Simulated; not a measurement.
# The cost of calculations on Sr7

Sr7 has 7 atoms, and is taken here with a charge of +1 and with spin multiplicity 2. A run at the RPA@PBE/def2-TZVP level (231 basis functions) needed 41 s, on 4 threads of an Intel Xeon at 2.5 GHz, building on an earlier run. Every run below took under five minutes.

Neighbour distances: Sr–Sr 4.08 to 4.34 Å. Single points, run with an electronic-structure code. Settings: def2-TZVP (231 functions); unrestricted; no search from other starts; core potential; started from an earlier run. Hardware for each run: 4 threads of an Intel Xeon at 2.5 GHz.

| Method | Energy (hartree) | Correlation energy (hartree) | Wall time | Notes |
| --- | --- | --- | --- | --- |
| BLYP | −214.54110 | – | 49 s |  |
| revPBE | −214.99258 | – | 32 s |  |
| r²SCAN | −214.86164 | – | 2.3 min |  |
| HF | −212.33180 | – | 72 s |  |
| PBE0 | −214.75205 | – | 90 s |  |
| MP2 | −213.48975 | −1.15793 | 64 s | no frozen orbitals |
| RPA@PBE | −214.14068 | −1.88688 | 41 s | no frozen orbitals |

No ratio to BLYP is drawn for the higher levels, because of a start from an earlier run. ⟨S²⟩ of the unrestricted determinant reaches 3.46, against 0.75 for a pure spin state.

The RPA@PBE run was launched with `dft run in.yaml --threads 4 --pin off --events-out ev --progress --plain --max-ram 4787MiB`.

Times are wall-clock times, each measured once on a host shared with other jobs, which makes it rough. The program was a development build of December 2026, and later builds may differ in speed. The results hold for the settings shown, and need not be converged.
